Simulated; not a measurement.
CH5NSSi: results and run times by method

CH5NSSi (SMILES N=C([SiH3])S) has 9 atoms, and is taken here as neutral and with spin multiplicity 1. A run at the CCSD(T)/def2-TZVPP level (216 basis functions) took 66 s, on 2 threads of an AMD EPYC 7B13 (Zen 3). Every run below took under five minutes.

Neighbour distances include: C–S 1.78 Å, Si–C 1.89 Å, C–N 1.27 Å, S–H 1.34 Å. Single points, run with an electronic-structure code. Hardware for each run: 2 threads of an AMD EPYC 7B13 (Zen 3).

Method      Basis                       Energy (hartree)  Correlation energy (hartree)  HOMO–LUMO gap (eV)  Dipole (D)  Wall time  Notes
LDA         def2-TZVPP (216 functions)  −780.21966        –                             4.19                –           1.5 s
revPBE-D4   def2-TZVPP (216 functions)  −783.44832        –                             4.35                –           2.2 s
B97M-V      def2-TZVPP (216 functions)  −783.39836        –                             4.95                –           9.0 s
r²SCAN-D4   def2-TZVPP (216 functions)  −783.47573        –                             4.76                1.50        4.9 s      also forces
HSE06-D4    def2-TZVPP (216 functions)  −783.19337        –                             5.82                –           3.5 s
PBE0-D4     def2-TZVPP (216 functions)  −783.21290        –                             6.60                –           3.2 s
r²SCANh-D4  def2-TZVPP (216 functions)  −783.46571        –                             5.64                –           5.5 s
B2PLYP      def2-TZVPP (216 functions)  −783.25495        –                             –                   –           6.0 s      12 frozen orbitals
MP2         def2-QZVPP (404 functions)  −782.46464        −0.71570                      –                   –           20 s       12 frozen orbitals
RPA@PBE     def2-TZVPP (216 functions)  −782.80613        −1.13874                      –                   –           5.5 s      12 frozen orbitals
CCSD(T)     def2-TZVPP (216 functions)  −782.46913        −0.74492                      –                   –           66 s       12 frozen orbitals

At the same numerical settings on the same kind of machine, B2PLYP/def2-TZVPP took about 4.1 times as long as LDA/def2-TZVPP, RPA@PBE/def2-TZVPP about 3.8 times and CCSD(T)/def2-TZVPP about 45 times. No ratio to LDA/def2-TZVPP is drawn for r²SCAN-D4/def2-TZVPP or MP2/def2-QZVPP, since the runs differ in settings.

The CCSD(T)/def2-TZVPP run was launched with:
    dft run in.yaml --threads 2 --pin off --events-out ev --progress --plain --max-ram 4352MiB

Each time is the wall time of a single run on a shared host, where other jobs can slow it. The times of the program are those of a development build of December 2026. Unless noted, its times include a search for a lower state from other starts. Results belong to these settings; their convergence is not shown here.
